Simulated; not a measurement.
# The cost of calculations on GeSi2H3OF

GeSi2H3OF has 8 atoms, and is taken here as neutral and with spin multiplicity 1. A run at the r²SCAN-D4/def2-SVP level (111 basis functions) needed 2.3 s, on 2 threads of an Arm Neoverse V1. Every run below took under ten seconds.

Neighbour distances include: Ge–F 1.85 Å, Ge–O 1.73 Å, Si–Si 2.31 Å, Si–O 1.64 Å. Single points, computed with an electronic-structure code. Each run used 2 threads of an Arm Neoverse V1.

| Method | Basis | Energy (hartree) | Wall time | Notes |
| --- | --- | --- | --- | --- |
| r²SCAN-D4 | def2-SVP (111 functions) | −2832.17237 | 2.3 s | no search from other starts |
| HF | STO-3G (49 functions) | −2796.57078 | 0.30 s |  |

No cost ratio is given, since the runs differ in settings.

The r²SCAN-D4/def2-SVP run was launched with `dft run input.yaml --threads 2 --pin off --max-ram 4350MiB --events-out events.jsonl --progress --plain --runs-dir runs`.

Times are wall-clock times, each measured once on a host shared with other jobs, which makes it rough. The program was a development build of December 2026, and later builds may differ in speed. Unless noted, its times include a search for a lower state from other starts. Results belong to these settings; their convergence is not shown here.
